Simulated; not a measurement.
How long does r²SCAN take for CH5InSi2?

CH5InSi2 has 9 atoms, and is taken here as neutral and with spin multiplicity 1. A run at the r²SCAN-D4/def2-SVP level (101 basis functions) finished in 1.6 s, on 2 threads of an Intel Xeon Platinum 8375C (Ice Lake). Every run below took under ten seconds.

Neighbour distances include: In–Si 2.81 Å, Si–Si 2.31 Å, Si–C 1.95 Å, Si–H 1.50 Å. No bond of normal length joins CH4InSi2 and H, which come within 2.29 Å. Single points, computed with an electronic-structure code. Each run used 2 threads of an Intel Xeon Platinum 8375C (Ice Lake).

Method     Basis                     Energy (hartree)  HOMO–LUMO gap (eV)  Wall time  Notes
r²SCAN-D4  def2-SVP (101 functions)  −809.89057        0.67                1.6 s      no search from other starts; core potential
HF         STO-3G (55 functions)     −6294.16194       –                   0.80 s

No cost ratio is given, since the runs differ in settings.

The r²SCAN-D4/def2-SVP run was launched with:
    dft run input.yaml --threads 2 --pin off --max-ram 4350MiB --events-out events.jsonl --progress --plain --runs-dir runs

Times are wall-clock times, each measured once on a host shared with other jobs, which makes it rough. The program was a development build of December 2026, and later builds may differ in speed. Unless noted, its times include a search for a lower state from other starts. Results belong to these settings; their convergence is not shown here.
